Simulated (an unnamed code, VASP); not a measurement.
# Zn: results and run times by method

The system is a crystal of composition Zn. A run at the r²SCAN level (2 atoms, 6×6×6 k mesh) needed 88 s in VASP, with 1 MPI rank on an Intel Xeon Platinum 8481C (Sapphire Rapids).

Cell: 2 atoms, space group Fd-3m, edges of 3.660 Å, angles of 60°, 17.33 Å³ per atom. Single points, run with VASP 6.6.1. Settings: a 6×6×6 k mesh; no spin polarisation.
- PBE (plane waves to 520 eV with PAW (Zn); also fields on a grid): 6.6 s with 1 MPI rank on an AMD EPYC 9R45 (Zen 5); no gap, pressure 24.1 GPa
- PBEsol (plane waves to 500 eV with PAW (Zn)): 11 s with 1 MPI rank on an Intel Xeon Platinum 8481C (Sapphire Rapids); no gap, pressure 19.5 GPa
- r²SCAN (plane waves to 550 eV with PAW (Zn)): 88 s with 1 MPI rank on an Intel Xeon Platinum 8481C (Sapphire Rapids); no gap, pressure 20.9 GPa

No ratio to PBE is drawn for r²SCAN, since the runs differ in hardware and settings. The time of r²SCAN includes a first step with PBE, which took 14 s.

Starting cell: 2 atoms, space group Fd-3m, edges of 4.311 Å, angles of 60°, 28.32 Å³ per atom. Relaxation of cell and atoms, computed with the unnamed code. Settings: plane waves to 500 eV with PAW; a 6×6×6 k mesh; no spin polarisation; r²SCAN. Result: relaxed volume 23.71 Å³/atom, no gap.

Each step of the r²SCAN (VASP) run was launched with `mpirun -np 1 vasp_std > vasp.out`.

Times are wall-clock times, each measured once on a shared host, where other jobs can slow it. The unnamed code was a development build of December 2026. Results belong to these settings; their convergence is not shown here.
